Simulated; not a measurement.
GeH2Cl3F: results and run times by method

GeH2Cl3F has 7 atoms, and is taken here as neutral and with spin multiplicity 1. A geometry optimisation at the PBE0/def2-SVP level (110 basis functions) took 25 s, on 2 threads of an Intel Xeon 6975P-C (Granite Rapids).

Neighbour distances at the start: Ge–Cl 2.13 Å, Ge–F 1.71 Å, Ge–H 1.53 Å, Cl–H 1.33 Å. No bond of normal length joins GeHCl2F and HCl, which come within 2.12 Å. Geometry optimisation, computed with an electronic-structure code. Settings: def2-SVP (110 functions). PBE0 took 25 s on 2 threads of an Intel Xeon 6975P-C (Granite Rapids). Result: energy −3557.18779 hartree, dipole 3.77 D.

Neighbour distances at the start: Ge–Cl 2.14 Å, Ge–F 1.75 Å, Ge–H 1.55 Å, Cl–H 1.34 Å. No bond of normal length joins GeHCl2F and HCl, which come within 1.87 Å. Geometry optimisation, computed with an electronic-structure code. Settings: def2-SVP (110 functions). PBE-D4 took 37 s on 4 threads of an Arm Neoverse V1. Result: energy −3557.02362 hartree, dipole 0.92 D.

The PBE0 run was launched with:
    dft run input.yaml --threads 2 --pin off --max-ram 3072MiB --backend cpu --events-out ev --progress --plain --runs-dir out

Each time is the wall time of a single run on a host shared with other jobs, which makes it rough. The times of the program are those of a development build of December 2026. Unless noted, its times include a search for a lower state from other starts. Results belong to these settings; their convergence is not shown here.
